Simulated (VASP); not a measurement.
# What PBE and r²SCAN cost for Cs

The system is a crystal of composition Cs. A run at the r²SCAN level (8 atoms, 2×2×2 k mesh) took 18 min in VASP, with 1 MPI rank on an Intel Xeon Platinum 8488C (Sapphire Rapids).

Cell: 8 atoms, space group P4_2/mbc, edges of 10.457, 10.457 and 9.056 Å, angles of 90°, 123.79 Å³ per atom. Single points with forces and stress, run with VASP 6.6.1. Settings: plane waves to 520 eV with PAW (Cs_sv); no spin polarisation.
- PBE (3×3×3 mesh; also field gradients): 6.2 min with 1 MPI rank on an Intel Xeon Platinum 8259CL (Cascade Lake); no gap, pressure −0.1 GPa, largest force 0.008 eV/Å
- r²SCAN (2×2×2 mesh): 18 min with 1 MPI rank on an Intel Xeon Platinum 8488C (Sapphire Rapids); no gap, pressure 0.0 GPa, largest force 0.008 eV/Å

No cost ratio is given, since the runs differ in hardware and settings. The time of r²SCAN includes a first step with PBE, which took 2.7 min.

Each step of the r²SCAN run was launched with `mpirun -np 1 vasp_std > vasp.out`.

Times are wall-clock times, each measured once on a host shared with other jobs, which makes it rough. Results belong to these settings; their convergence is not shown here.
